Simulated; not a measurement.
# Timings for Na2H2S2: PBE, PBE0 and more

Na2H2S2 has 6 atoms, and is taken here with a charge of +1 and with spin multiplicity 2. A run at the PBE0-D4/def2-TZVP level (150 basis functions) needed 7.0 s, on 4 threads of an Arm Neoverse V1, building on an earlier run. Every run below took under ten seconds.

Neighbour distances: Na–S 2.65 Å, Na–Na 3.21 Å, S–H 1.35 Å. Single points, computed with an electronic-structure code. Settings: def2-TZVP (150 functions); unrestricted; no search from other starts; started from an earlier run. Each one ran with 4 threads of an Arm Neoverse V1.
- PBE-D4: 2.6 s; energy −1121.48022 hartree
- r²SCAN-D4: 6.5 s; energy −1121.94048 hartree
- PBE0-D4: 7.0 s; energy −1121.56739 hartree

No ratio to PBE-D4 is drawn for r²SCAN-D4 or PBE0-D4, because of a start from an earlier run.

The PBE0-D4 run was launched with `dft run in.yaml --threads 4 --pin off --events-out ev --progress --plain --max-ram 3916MiB`.

Each time is the wall time of a single run on a shared host, where other jobs can slow it. The program was a development build of December 2026, and later builds may differ in speed. Results belong to these settings; their convergence is not shown here.
